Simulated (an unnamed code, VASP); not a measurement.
# How long does r²SCAN take for WMoSe4?

The system is a crystal of composition WMoSe4. A relaxation of cell and atoms at the r²SCAN+rVV10 level (6 atoms, 6×6×4 k mesh) finished in 37 min in VASP, with 1 MPI rank on an Intel Xeon.

Starting cell: 6 atoms, space group P4/mmm, edges of 4.340, 4.340 and 6.082 Å, angles of 90°, 19.10 Å³ per atom. Relaxation of cell and atoms, computed with VASP 6.6.1. Settings: plane waves to 550 eV with PAW (Mo_sv, Se, W_sv); a 6×6×4 k mesh; no spin polarisation. r²SCAN+rVV10 took 37 min with 1 MPI rank on an Intel Xeon. Result: relaxed volume 19.55 Å³/atom, no gap.

The time of r²SCAN+rVV10 includes a first relaxation with PBE, which took 8.9 min.

Starting cell: 6 atoms, space group P4/mmm, edges of 5.325, 5.325 and 7.663 Å, angles of 90°, 36.21 Å³ per atom. Relaxation of cell and atoms, run with the unnamed code. Settings: plane waves to 420 eV with PAW; a 4×4×4 k mesh; no spin polarisation; PBEsol. Result: relaxed volume 19.10 Å³/atom, no gap.

Each step of the r²SCAN+rVV10 run was launched with `mpirun -np 1 vasp_std > vasp.out`.

Times are wall-clock times, each measured once on a host shared with other jobs, which makes it rough. The unnamed code was a development build of December 2026. Results belong to these settings; their convergence is not shown here.
